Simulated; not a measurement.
# What PBE and r²SCAN cost for Ti12C8O4F4

The system is a sheet of composition Ti12C8O4F4. A run at the r²SCAN level (28 atoms, 7×7×1 k mesh) needed 42 s, on 8 threads of an Intel Xeon Platinum 8488C (Sapphire Rapids). Every run below took under a minute.

Cell: 28 atoms, edges of 6.101, 6.092 and 38.000 Å, angles of 90°, 90° and 120°. Single points, run with an electronic-structure code. Settings: a 7×7×1 k mesh; no spin polarisation. Hardware for each run: 8 threads of an Intel Xeon Platinum 8488C (Sapphire Rapids).
- PBE (plane waves to 420 eV with PAW): 20 s; no gap
- r²SCAN (plane waves to 500 eV with PAW): 42 s; no gap

No cost ratio is given, since the runs differ in settings.

The r²SCAN run was launched with `dft run input.yaml --threads 8 --pin off --max-ram 24576MiB --backend cpu --events-out ev --progress --plain --runs-dir out`.

Times are wall-clock times, each measured once on a shared host, where other jobs can slow it. The times of the program are those of a development build of December 2026. The results hold for the settings shown, and need not be converged.
